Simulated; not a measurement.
# The cost of calculations on NiS2

NiS2 has 3 atoms, and is taken here with a charge of +1 and with spin multiplicity 2. A run at the PBE0-D4/def2-TZVP level (119 basis functions) took 50 s, on 4 threads of an Arm Neoverse V1. Every run below took under a minute.

Neighbour distances: Ni–S 2.12 Å, S–S 2.03 Å. Single points, computed with an electronic-structure code. Settings: def2-TZVP (119 functions); unrestricted. Hardware for each run: 4 threads of an Arm Neoverse V1.
- PBE-D4 (no search from other starts; started from an earlier run): 5.0 s; energy −2303.92258 hartree
- r²SCAN-D4 (no search from other starts; started from an earlier run): 11 s; energy −2304.40839 hartree
- PBE0-D4: 50 s; energy −2303.94648 hartree

No ratio to PBE-D4 is drawn for r²SCAN-D4 or PBE0-D4, because of different settings or a start from an earlier run. ⟨S²⟩ of the unrestricted determinant reaches 1.22, against 0.75 for a pure spin state.

The PBE0-D4 run was launched with `dft run in.yaml --threads 4 --pin off --events-out ev --progress --plain --max-ram 3916MiB`.

Each time is the wall time of a single run on a host shared with other jobs, which makes it rough. The program was a development build of December 2026, and later builds may differ in speed. Unless noted, its times include a search for a lower state from other starts. The results hold for the settings shown, and need not be converged.
